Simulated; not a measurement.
# Timings for Si5O4: PBE, CCSD(T) and more

Si5O4 has 9 atoms, and is taken here as neutral and with spin multiplicity 1. A run at the CCSD(T)/def2-SVP level (146 basis functions) needed 31 s, on 4 threads of an Arm Neoverse V1, building on an earlier run. Every run below took under a minute.

Neighbour distances: Si–Si 2.43 to 2.58 Å, Si–O 1.69 to 2.17 Å. Single points, computed with an electronic-structure code. Settings: no search from other starts. Each one ran with 4 threads of an Arm Neoverse V1.

| Method | Basis | Energy (hartree) | Correlation energy (hartree) | HOMO–LUMO gap (eV) | Dipole (D) | Wall time | Notes |
| --- | --- | --- | --- | --- | --- | --- | --- |
| PBE-D4 | def2-TZVP (309 functions) | −1747.73733 | – | 1.19 | 1.85 | 7.0 s | started from an earlier run; also forces |
| r²SCAN-D4 | def2-TZVP (309 functions) | −1748.46883 | – | 1.39 | – | 13 s | started from an earlier run |
| HF | STO-3G (65 functions) | −1723.41629 | – | 9.28 | – | 0.40 s |  |
| BHLYP-D4 | def2-TZVP (309 functions) | −1748.62458 | – | 4.41 | – | 17 s | started from an earlier run |
| PBE0-D4 | def2-TZVP (309 functions) | −1747.82831 | – | 2.79 | – | 17 s | started from an earlier run |
| r²SCANh-D4 | def2-TZVP (309 functions) | −1748.43464 | – | 2.00 | – | 20 s | started from an earlier run |
| PBE-QIDH | def2-TZVP (309 functions) | −1747.32244 | – | – | – | 22 s | 29 frozen orbitals; started from an earlier run |
| MP2 | def2-TZVP (309 functions) | −1745.89731 | −1.42083 | – | – | 16 s | 29 frozen orbitals; started from an earlier run |
| CCSD(T) | def2-SVP (146 functions) | −1744.78397 | −1.21072 | – | – | 31 s | 29 frozen orbitals; started from an earlier run |

No ratio to PBE-D4/def2-TZVP is drawn for the higher levels, since the runs differ in settings.

The CCSD(T)/def2-SVP run was launched with `dft run in.yaml --threads 4 --pin off --events-out ev --progress --plain --max-ram 4787MiB`.

Times are wall-clock times, each measured once on a shared host, where other jobs can slow it. The program was a development build of December 2026, and later builds may differ in speed. Results belong to these settings; their convergence is not shown here.
